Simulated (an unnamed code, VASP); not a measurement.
What r²SCAN cost for TiP

The system is a crystal of composition TiP. A relaxation of cell and atoms at the r²SCAN level (8 atoms, 3×4×5 k mesh) needed 1.9 min in the unnamed code, on 1 thread of an Arm Neoverse V2.

Starting cell: 8 atoms, space group Pnma, edges of 5.790, 5.250 and 3.393 Å, angles of 90°, 12.89 Å³ per atom. Relaxation of cell and atoms, run with the unnamed code. Settings: plane waves to 500 eV with PAW; a 3×4×5 k mesh; no spin polarisation. r²SCAN took 1.9 min on 1 thread of an Arm Neoverse V2. Result: relaxed volume 15.82 Å³/atom, no gap.

Another cell: 8 atoms, space group P6_3/mmc, edges of 5.909, 5.947 and 3.410 Å, angles of 90°, 14.98 Å³ per atom. Single point with forces, stress and populations, run with VASP 6.6.1. Settings: plane waves to 500 eV with PAW (P, Ti_sv); a 3×4×5 shifted k mesh; noncollinear spin; LDA+SOC. Result: pressure 0.2 GPa.

The r²SCAN run was launched with:
    dft run input.yaml --threads 1 --pin off --max-ram 2560MiB --backend cpu --events-out ev --progress --plain --runs-dir out

Times are wall-clock times, each measured once on a shared host, where other jobs can slow it. The unnamed code was a development build of December 2026, and later builds may differ in speed. Results belong to these settings; their convergence is not shown here.
